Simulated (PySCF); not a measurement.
What TPSS and B3LYP cost for C8H21ClSSi2

C8H21ClSSi2 (SMILES CC(C)(C)S[Si](C)(C)[Si](C)(C)Cl) has 33 atoms, and is taken here as neutral and with spin multiplicity 1. A run at the B3LYP/6-31G* level (226 basis functions) took 73 s in PySCF, on 1 thread of an Arm Neoverse N1. Every run below took under five minutes.

Neighbour distances include: Si–Cl 2.06 Å, Si–S 2.17 Å, Si–Si 2.34 Å, C–S 1.86 Å. Single points, run with PySCF 2.14.0 (with in-house routines). Settings: 6-31G* (226 functions); density fitting. Each one ran with 1 thread of an Arm Neoverse N1.

Method  Energy (hartree)  HOMO–LUMO gap (eV)  Dipole (D)  Wall time
TPSS    −1755.07297       4.66                1.05        2.4 min
B3LYP   −1754.99627       6.07                1.11        73 s

On like hardware and at like settings, B3LYP took about 0.52 times as long as TPSS. A ratio under one can come from fewer iterations or a quieter host.

Times are wall-clock times, each measured once on a shared host, where other jobs can slow it. Results belong to these settings; their convergence is not shown here.
